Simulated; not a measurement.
# Timings for C13H7N: PBE and PBE0

C13H7N (SMILES N#Cc1ccc2c3c(cccc13)C=C2) has 21 atoms, and is taken here as neutral and with spin multiplicity 1. A geometry optimisation at the PBE0-D4/def2-TZVP level (476 basis functions) took 82 s, on 8 threads of an Intel Xeon Platinum 8488C (Sapphire Rapids).

Neighbour distances at the start: C–N 1.18 Å, C–C 1.38 to 1.47 Å, C–H 1.10 Å. Geometry optimisation, run with an electronic-structure code. Settings: def2-TZVP (476 functions). PBE0-D4 took 82 s on 8 threads of an Intel Xeon Platinum 8488C (Sapphire Rapids). Result: energy −553.89444 hartree, dipole 4.63 D.

Neighbour distances at the start: C–N 1.15 Å, C–C 1.35 to 1.46 Å, C–H 1.07 to 1.08 Å. Geometry optimisation, computed with an electronic-structure code. Settings: def2-SVP (231 functions). PBE-D4 took 11 s on 8 threads of an Intel Xeon Platinum 8488C (Sapphire Rapids). Result: energy −553.27968 hartree, dipole 4.16 D.

The PBE0-D4/def2-TZVP run was launched with `dft run input.yaml --threads 8 --pin off --max-ram 22528MiB --backend cpu --events-out ev --progress --plain --runs-dir out`.

Times are wall-clock times, each measured once on a shared host, where other jobs can slow it. The times of the program are those of a development build of December 2026. Unless noted, its times include a search for a lower state from other starts. The results hold for the settings shown, and need not be converged.
